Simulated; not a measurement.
# GeSi2H5 at 4 levels of theory: results, times and hardware

GeSi2H5 (SMILES [SiH2]1[SiH2][GeH-]1) has 8 atoms, and is taken here with a charge of −1 and with spin multiplicity 1. A run at the CCSD(T)/def2-SVPD level (126 basis functions) took 6.9 s, on 2 threads of an Intel Xeon 6975P-C (Granite Rapids). Every run below took under ten seconds.

Neighbour distances: Ge–Si 2.49 Å, Si–Si 2.33 Å, Ge–H 1.62 Å, Si–H 1.52 Å. Single points, computed with an electronic-structure code. Hardware for each run: 2 threads of an Intel Xeon 6975P-C (Granite Rapids).

| Method | Basis | Energy (hartree) | Correlation energy (hartree) | HOMO–LUMO gap (eV) | Wall time | Notes |
| --- | --- | --- | --- | --- | --- | --- |
| PBE0 | def2-TZVPD (185 functions) | −2658.52628 | – | 4.45 | 5.4 s | also forces |
| MP2 | def2-TZVPPD (235 functions) | −2656.66589 | −0.52395 | – | 6.6 s | 19 frozen orbitals |
| CCSD(T) | def2-SVPD (126 functions) | −2656.19978 | −0.52150 | – | 6.9 s | 19 frozen orbitals |

No ratio to PBE0/def2-TZVPD is drawn for MP2/def2-TZVPPD or CCSD(T)/def2-SVPD, since the runs differ in settings.

Another geometry was used too. Neighbour distances: Ge–Si 2.38 Å, Si–Si 2.28 Å, Ge–H 1.66 Å, Si–H 1.48 to 1.49 Å. Single point, computed with an electronic-structure code. Settings: def2-SVPD (126 functions); no search from other starts. r²SCAN-D4 took 1.6 s on 2 threads of an Intel Xeon 6975P-C (Granite Rapids). Result: energy −2658.51447 hartree, HOMO–LUMO gap 3.59 eV.

The CCSD(T)/def2-SVPD run was launched with `dft run input.yaml --threads 2 --pin off --max-ram 4350MiB --events-out events.jsonl --progress --plain --runs-dir runs`.

Times are wall-clock times, each measured once on a host shared with other jobs, which makes it rough. The times of the program are those of a development build of December 2026. Unless noted, its times include a search for a lower state from other starts. Results belong to these settings; their convergence is not shown here.
